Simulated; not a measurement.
# How long does HSE06 take for Li16Nb16O47?

The system is a supercell of composition Li16Nb16O47 with a charge of +1 per cell. A run at the HSE06 level (79 atoms, 1×1×1 k mesh) took 3.9 min, on 8 threads of an Arm Neoverse V2, building on an earlier run. Every run below took under five minutes.

Cell: 79 atoms, edges of 11.101 Å, angles of 55.7°, 11.04 Å³ per atom. Single points with forces, run with an electronic-structure code. Settings: spin-polarised; total moment held. Hardware for each run: 8 threads of an Arm Neoverse V2.
- PBE (plane waves to 420 eV with PAW (an earlier set); 2×2×2 shifted mesh; started from an earlier run; also populations, field gradients and analysis of states): 2.1 min; gap 0.48 eV, largest force 0.207 eV/Å, net moment 1.00 μB
- r²SCAN (plane waves to 500 eV with PAW (an earlier set); 1×1×1 mesh): 35 s; gap 0.75 eV, largest force 0.317 eV/Å, net moment 1.00 μB
- HSE06 (plane waves to 420 eV with PAW (an earlier set); 1×1×1 mesh; started from an earlier run; also populations, field gradients and analysis of states): 3.9 min; gap 1.33 eV, largest force 0.760 eV/Å, net moment 1.00 μB

No ratio to PBE is drawn for r²SCAN or HSE06, since the runs differ in settings.

The HSE06 run was launched with `dft run input.yaml --threads 8 --pin off --max-ram 19783MiB --backend cpu --events-out ev --progress --plain --runs-dir out`.

Times are wall-clock times, each measured once on a host shared with other jobs, which makes it rough. The program was a development build of December 2026, and later builds may differ in speed. With spin, its times can include a search for a lower state. Gaps lie between the cell's highest filled and lowest empty level on the k mesh. The 1×1×1 mesh is coarse, and a denser one would cost more. The results hold for the settings shown, and need not be converged.
